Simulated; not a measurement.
# The cost of calculations on AlSiH2OF

AlSiH2OF has 6 atoms, and is taken here as neutral and with spin multiplicity 1. A run at the CCSD(T)/def2-TZVPP level (174 basis functions) took 36 s, on 2 threads of an Arm Neoverse V2. Every run below took under a minute.

Neighbour distances include: Al–Si 2.56 Å, Si–F 1.62 Å, Si–O 1.78 Å, Al–O 1.96 Å. Single points, computed with an electronic-structure code. Settings: def2-TZVPP (174 functions). Each run used 2 threads of an Arm Neoverse V2.
- PBE-D4: 2.1 s; energy −707.90944 hartree
- r²SCAN-D4: 4.7 s; energy −708.22742 hartree
- B3LYP-D4: 2.8 s; energy −708.41484 hartree
- PBE0-D4: 2.6 s; energy −707.95262 hartree, HOMO–LUMO gap 3.98 eV
- ωB97M-V: 9.5 s; energy −708.28655 hartree
- CCSD(T) (12 frozen orbitals): 36 s; energy −707.20207 hartree, correlation energy −0.71626 hartree

On like hardware and at like settings, r²SCAN-D4 took about 2.3 times as long as PBE-D4, ωB97M-V about 4.6 times and CCSD(T) about 17 times.

The CCSD(T) run was launched with `dft run in.yaml --threads 2 --pin off --events-out ev --progress --plain --max-ram 4352MiB`.

Each time is the wall time of a single run on a host shared with other jobs, which makes it rough. The times of the program are those of a development build of December 2026. Unless noted, its times include a search for a lower state from other starts. The results hold for the settings shown, and need not be converged.
